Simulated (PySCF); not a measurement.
# What LC-ωPBE and PBE0 cost for C6H5F3O

C6H5F3O (SMILES O=C1C=CCC1C(F)(F)F) has 15 atoms, and is taken here as neutral and with spin multiplicity 1. An NMR calculation at the PBE0/pcSseg-1 level (195 basis functions) finished in 36 s in PySCF, on 1 thread of an AMD EPYC 7B13 (Zen 3). Every run below took under a minute.

Neighbour distances: C–F 1.33 to 1.35 Å, C–O 1.20 Å, C–C 1.33 to 1.55 Å, C–H 1.07 to 1.09 Å. NMR calculations with field gradients, computed with PySCF 2.14.0 (with in-house routines). Settings: density fitting.

| Method | Basis | Mean C shielding (ppm) | Mean H shielding (ppm) | HOMO–LUMO gap (eV) | Wall time | Hardware | Notes |
| --- | --- | --- | --- | --- | --- | --- | --- |
| LC-ωPBE | STO-3G (55 functions) | 145.5 | 28.77 | 10.91 | 13 s | 1 thread, Arm Neoverse V1 |  |
| PBE0 | pcSseg-1 (195 functions) | 63.7 | 27.05 | 5.81 | 36 s | 1 thread, AMD EPYC 7B13 (Zen 3) | also fields on a grid |

No cost ratio is given, since the runs differ in hardware and settings.

Each time is the wall time of a single run on a host shared with other jobs, which makes it rough. Results belong to these settings; their convergence is not shown here.
